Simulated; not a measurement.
# How long does CCSDT(Q) take for PS2?

PS2 has 3 atoms, and is taken here with a charge of +1 and with spin multiplicity 3, which need not be its ground state. A run at the CCSDT(Q)/cc-pVDZ level (54 basis functions) finished in 89 s, on 1 thread of an Arm Neoverse V1. Every run below took under five minutes.

Neighbour distances: P–S 2.02 Å. Single points, run with an electronic-structure code. Hardware for each run: 1 thread of an Arm Neoverse V1.

| Method | Basis | Energy (hartree) | Correlation energy (hartree) | Wall time | Notes |
| --- | --- | --- | --- | --- | --- |
| LDA | cc-pVDZ (54 functions) | −1133.39479 | – | 3.0 s | unrestricted |
| PBE | cc-pVDZ (54 functions) | −1136.90825 | – | 6.5 s | unrestricted |
| r²SCAN | cc-pVDZ (54 functions) | −1137.31636 | – | 25 s | unrestricted; also forces |
| HF | cc-pVDZ (54 functions) | −1135.49574 | – | 2.8 s | unrestricted |
| B3LYP | cc-pVDZ (54 functions) | −1137.44241 | – | 3.7 s | unrestricted |
| ωB97M-V | cc-pVDZ (54 functions) | −1137.32967 | – | 21 s | unrestricted; also forces |
| ωB97X-V | cc-pVDZ (54 functions) | −1137.19815 | – | 16 s | unrestricted |
| B2PLYP | cc-pVDZ (54 functions) | −1136.98963 | – | 6.5 s | 15 frozen orbitals; unrestricted |
| RPA@PBE | cc-pVDZ (54 functions) | −1136.02782 | −0.58215 | 13 s | 15 frozen orbitals; unrestricted |
| FIC-NEVPT4(SD)(4,6) | 6-31G (39 functions) | −1135.45990 | – | 11 s | frozen core; restricted open-shell |
| CCSD(T) | cc-pVDZ (54 functions) | −1135.87421 | −0.37847 | 27 s | 15 frozen orbitals; unrestricted; also forces |
| CCSDT(Q) | cc-pVDZ (54 functions) | −1135.87912 | −0.38337 | 89 s | 15 frozen orbitals; unrestricted |

No ratio to PBE/cc-pVDZ is drawn for the higher levels, because of different settings or searches for a lower state. CCSDT(Q)/cc-pVDZ lies 4.91 millihartree below CCSD(T)/cc-pVDZ. The T1 diagnostic reaches 0.049, so coupled cluster is less dependable here than usual.

Another geometry was used too. Neighbour distances: P–S 1.91 Å. Single points, computed with an electronic-structure code. Settings: unrestricted.

| Method | Basis | Energy (hartree) | Correlation energy (hartree) | Wall time | Hardware | Notes |
| --- | --- | --- | --- | --- | --- | --- |
| PBE | cc-pVDZ (54 functions) | −1136.89684 | – | 3.9 s | 1 thread, Arm Neoverse V1 |  |
| CCSD(T) | def2-TZVPP (126 functions) | −1136.01082 | −0.49443 | 11 s | 1 × NVIDIA H100 + 2 threads, AMD EPYC 7R13 (Zen 3) | 15 frozen orbitals |

No ratio is drawn from the two times, since the runs differ in hardware and settings.

The CCSDT(Q)/cc-pVDZ run was launched with `dft run in.yaml --threads 1 --pin off --events-out ev --progress --plain --max-ram 2393MiB`.

Times are wall-clock times, each measured once on a shared host, where other jobs can slow it. Other jobs may have used the GPU too. The times of the program are those of a development build of December 2026. Unless noted, its times include a search for a lower state from other starts. The results hold for the settings shown, and need not be converged.
